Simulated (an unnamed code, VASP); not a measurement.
# How long does HSE06 take for AcAs?

The system is a crystal of composition AcAs. A run at the HSE06 level (2 atoms, 6×6×6 k mesh) took 37 min in VASP, with 1 MPI rank on an Intel Xeon.

Cell: 2 atoms, space group P-6m2, edges of 4.386, 4.386 and 4.017 Å, angles of 90°, 90° and 120°, 33.46 Å³ per atom. Single points with forces and stress, computed with VASP 6.6.1. Settings: no spin polarisation.
- PBE (plane waves to 500 eV with PAW (Ac, As); 10×10×8 mesh; also fields on a grid): 38 s with 1 MPI rank on an Intel Xeon; gap 0.14 eV, pressure 0.0 GPa
- r²SCAN (plane waves to 800 eV with PAW (Ac, As); 10×10×8 mesh; also fields on a grid): 6.5 min with 1 MPI rank on an AMD EPYC (Zen 5); gap 0.12 eV, pressure 0.0 GPa
- HSE06 (plane waves to 400 eV with PAW (Ac, As); 6×6×6 mesh): 37 min with 1 MPI rank on an Intel Xeon; gap 0.04 eV, pressure −0.6 GPa

No ratio to PBE is drawn for r²SCAN or HSE06, since the runs differ in hardware or settings. The times of r²SCAN and HSE06 include a first step with PBE, which took 80 s and 13 s.

Starting cell: 2 atoms, space group P-6m2, edges of 4.379, 4.379 and 4.034 Å, angles of 90°, 90° and 120°, 33.50 Å³ per atom. Relaxations at fixed volume, run with the unnamed code. Settings: plane waves to 600 eV with PAW; a 10×10×8 k mesh; no spin polarisation.
- PBE: gap 0.14 eV
- r²SCAN: gap 0.12 eV

Each step of the HSE06 run was launched with `mpirun -np 1 vasp_std > vasp.out`.

Times are wall-clock times, each measured once on a shared host, where other jobs can slow it. The unnamed code was a development build of December 2026. Gaps are read on the k mesh, which can miss the band edges. Results belong to these settings; their convergence is not shown here.
